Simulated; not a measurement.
Timings for CH3MgP: r²SCAN, CCSD(T) and more

CH3MgP has 6 atoms, and is taken here as neutral and with spin multiplicity 1. A run at the CCSD(T)/def2-TZVPP level (147 basis functions) took 19 s, on 2 threads of an Arm Neoverse V1.

Neighbour distances include: Mg–P 2.88 Å, C–P 1.67 Å, Mg–C 2.04 Å, P–H 1.46 Å. Single points, run with an electronic-structure code. Each one ran with 2 threads of an Arm Neoverse V1.

Method   Basis                       Energy (hartree)  Correlation energy (hartree)  HOMO–LUMO gap (eV)  Dipole (D)  Wall time  Notes
PBE0     def2-TZVPD (142 functions)  −581.01630        –                             4.98                1.04        2.4 s      also forces
CCSD(T)  def2-TZVPP (147 functions)  −580.50041        −0.57419                      –                   –           19 s       7 frozen orbitals

No cost ratio is given, since the runs differ in settings.

Another geometry was used too. Neighbour distances include: Mg–P 2.76 Å, C–P 1.67 Å, Mg–C 2.07 Å, P–H 1.42 Å. Single point, run with an electronic-structure code. Settings: def2-SVP (65 functions); no search from other starts. r²SCAN-D4 took 1.0 s on 2 threads of an Arm Neoverse V1. Result: energy −580.98474 hartree.

The CCSD(T)/def2-TZVPP run was launched with:
    dft run input.yaml --threads 2 --pin off --max-ram 4350MiB --events-out events.jsonl --progress --plain --runs-dir runs

Times are wall-clock times, each measured once on a host shared with other jobs, which makes it rough. The program was a development build of December 2026, and later builds may differ in speed. Unless noted, its times include a search for a lower state from other starts. Results belong to these settings; their convergence is not shown here.
